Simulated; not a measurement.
# What PBE and CCSD(T) cost for C10H16N2O2Pd

C10H16N2O2Pd has 31 atoms, and is taken here as neutral and with spin multiplicity 1. A run at the CCSD(T)/def2-SVP level (307 basis functions) took 62 s, on one NVIDIA H100 GPU and 2 threads of an AMD EPYC 7R13 (Zen 3), building on an earlier run. Every run below took under five minutes.

Neighbour distances include: Pd–O 2.01 Å, Pd–N 1.98 Å, C–O 1.29 Å, C–N 1.32 Å. Single points, run with an electronic-structure code. Settings: core potential. Each one ran with one NVIDIA H100 GPU and 2 threads of an AMD EPYC 7R13 (Zen 3).

| Method | Basis | Energy (hartree) | Correlation energy (hartree) | HOMO–LUMO gap (eV) | Dipole (D) | Wall time | Notes |
| --- | --- | --- | --- | --- | --- | --- | --- |
| PBE-D4 | def2-TZVP (570 functions) | −778.16580 | – | 2.53 | 0.01 | 4.9 s | no search from other starts; density fitting; started from an earlier run; also forces |
| r²SCAN-D4 | def2-TZVP (570 functions) | −778.60571 | – | 2.80 | – | 6.5 s | no search from other starts; density fitting; started from an earlier run |
| HSE06 | def2-mTZVP (357 functions) | −778.03076 | – | – | 0.01 | 7.0 s | also forces |
| PBE0-D4 | def2-TZVP (570 functions) | −778.15258 | – | 4.62 | – | 3.5 s | no search from other starts; density fitting; started from an earlier run |
| B2PLYP | def2-TZVP (570 functions) | −778.20097 | – | – | – | 7.0 s | 14 frozen orbitals; no search from other starts; density fitting; started from an earlier run |
| MP2 | def2-TZVP (570 functions) | −776.95156 | −2.99877 | – | – | 6.0 s | 14 frozen orbitals; no search from other starts; started from an earlier run |
| CCSD(T) | def2-SVP (307 functions) | −775.83177 | −2.63054 | – | – | 62 s | 14 frozen orbitals; no search from other starts; started from an earlier run |

No ratio to PBE-D4/def2-TZVP is drawn for the higher levels, since the runs differ in settings.

The CCSD(T)/def2-SVP run was launched with `dft run in.yaml --threads 2 --pin off --events-out ev --progress --plain --max-ram 22528MiB --backend cuda --devices 0, --max-vram 18GiB`.

Times are wall-clock times, each measured once on a shared host, where other jobs can slow it. Other jobs may have used the GPU too. The times of the program are those of a development build of December 2026. Unless noted, its times include a search for a lower state from other starts. Results belong to these settings; their convergence is not shown here.
